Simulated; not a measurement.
# How long does r²SCAN take for Si36C36?

The system is a slab of composition Si36C36. A run at the r²SCAN level (72 atoms, 1×1×1 k mesh) needed 1.8 min, on 7 threads of an Arm Neoverse V2. Every run below took under five minutes.

Cell: 72 atoms, edges of 18.512, 18.512 and 15.000 Å, angles of 90°, 90° and 120°. Single points with forces, populations and analysis of states, computed with an electronic-structure code. Settings: a 1×1×1 k mesh; no spin polarisation. Each one ran with 7 threads of an Arm Neoverse V2.

| Method | Basis | Gap (eV) | Wall time | Notes |
| --- | --- | --- | --- | --- |
| PBEsol | PAW, 420 eV | 2.53 | 32 s | also stress |
| r²SCAN | PAW, 500 eV | 2.85 | 1.8 min |  |

No ratio is drawn from the two times, since the runs differ in settings.

The r²SCAN run was launched with `dft run in.yaml --threads 7 --pin off --max-ram 13300MiB --runs-dir r --events-out ev --progress --plain`.

Times are wall-clock times, each measured once on a shared host, where other jobs can slow it. The program was a development build of December 2026, and later builds may differ in speed. Gaps lie between the cell's highest filled and lowest empty level on the k mesh. The results hold for the settings shown, and need not be converged.
